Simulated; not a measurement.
# MgAl15O24: results and run times by method

The system is a supercell of composition MgAl15O24 with a charge of +1 per cell. A run at the HSE06 level (40 atoms, 1×1×1 shifted k mesh) needed 21 s, on one NVIDIA H100 GPU and 2 threads of an AMD EPYC 7R13 (Zen 3), building on an earlier run. Every run below took under a minute.

Cell: 40 atoms, edges of 5.181, 10.361 and 10.361 Å, angles of 55.3°, 8.76 Å³ per atom. Single points with forces, computed with an electronic-structure code. Settings: a 1×1×1 shifted k mesh; no spin polarisation. Each run used one NVIDIA H100 GPU and 2 threads of an AMD EPYC 7R13 (Zen 3).
- LDA (plane waves to 420 eV with PAW (an earlier set)): 12 s; gap 0.02 eV, largest force 0.155 eV/Å
- PBE (plane waves to 550 eV with PAW (an earlier set)): 13 s; gap 0.02 eV, largest force 0.013 eV/Å
- r²SCAN (plane waves to 500 eV with PAW (an earlier set)): 17 s; gap 0.03 eV, largest force 0.118 eV/Å
- HSE06 (plane waves to 420 eV with PAW (an earlier set); started from an earlier run; also populations and analysis of states): 21 s; gap 0.48 eV, largest force 0.169 eV/Å

No ratio to PBE is drawn for r²SCAN or HSE06, since the runs differ in settings. From LDA to HSE06 the gap goes from 0.02 to 0.48 eV. At one k point in this cell, the results of HSE06 may be off.

Each time is the wall time of a single run on a host shared with other jobs, which makes it rough. Other jobs may have used the GPU too. The program was a development build of December 2026, and later builds may differ in speed. Gaps lie between the cell's highest filled and lowest empty level on the k mesh. The 1×1×1 mesh is coarse, and a denser one would cost more. The results hold for the settings shown, and need not be converged.
